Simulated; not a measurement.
The cost of calculations on CH5FSi2

CH5FSi2 has 9 atoms, and is taken here as neutral and with spin multiplicity 1. A run at the CCSD(T)/def2-TZVPP level (216 basis functions) needed 40 s, on 2 threads of an Intel Xeon Platinum 8581C (Emerald Rapids).

Neighbour distances: Si–F 1.62 Å, Si–C 1.88 Å, Si–H 1.48 to 1.49 Å, C–H 1.10 Å. Single points, run with an electronic-structure code. Each one ran with 2 threads of an Intel Xeon Platinum 8581C (Emerald Rapids).

Method     Basis                       Energy (hartree)  Correlation energy (hartree)  HOMO–LUMO gap (eV)  Dipole (D)  Wall time  Notes
LDA        def2-TZVPP (216 functions)  −716.68971        –                             2.56                –           0.95 s
BLYP-D4    def2-TZVPP (216 functions)  −720.02230        –                             2.66                –           1.5 s
B97M-V     def2-TZVPP (216 functions)  −719.85917        –                             3.07                –           4.7 s
r²SCAN-D4  def2-TZVPP (216 functions)  −719.91928        –                             2.95                1.68        3.0 s      also forces
HSE06-D4   def2-TZVPP (216 functions)  −719.63379        –                             3.79                –           2.1 s
PBE0-D4    def2-TZVPP (216 functions)  −719.65405        –                             4.56                –           1.9 s
ωB97X-V    def2-TZVPP (216 functions)  −719.90324        –                             8.93                –           4.7 s
PBE-QIDH   def2-TZVPP (216 functions)  −719.45951        –                             –                   –           4.1 s      12 frozen orbitals
MP2        def2-QZVPP (404 functions)  −718.91879        −0.70549                      –                   –           16 s       12 frozen orbitals
RPA@PBE    def2-TZVPP (216 functions)  −719.24746        −1.11422                      –                   –           3.2 s      12 frozen orbitals
CCSD(T)    def2-TZVPP (216 functions)  −718.91067        −0.72216                      –                   –           40 s       12 frozen orbitals

At the same numerical settings on the same kind of machine, PBE-QIDH/def2-TZVPP took about 2.7 times as long as BLYP-D4/def2-TZVPP, RPA@PBE/def2-TZVPP about 2.1 times and CCSD(T)/def2-TZVPP about 26 times. No ratio to BLYP-D4/def2-TZVPP is drawn for r²SCAN-D4/def2-TZVPP or MP2/def2-QZVPP, since the runs differ in settings.

The CCSD(T)/def2-TZVPP run was launched with:
    dft run in.yaml --threads 2 --pin off --events-out ev --progress --plain --max-ram 4352MiB

Times are wall-clock times, each measured once on a host shared with other jobs, which makes it rough. The times of the program are those of a development build of December 2026. Unless noted, its times include a search for a lower state from other starts. The results hold for the settings shown, and need not be converged.
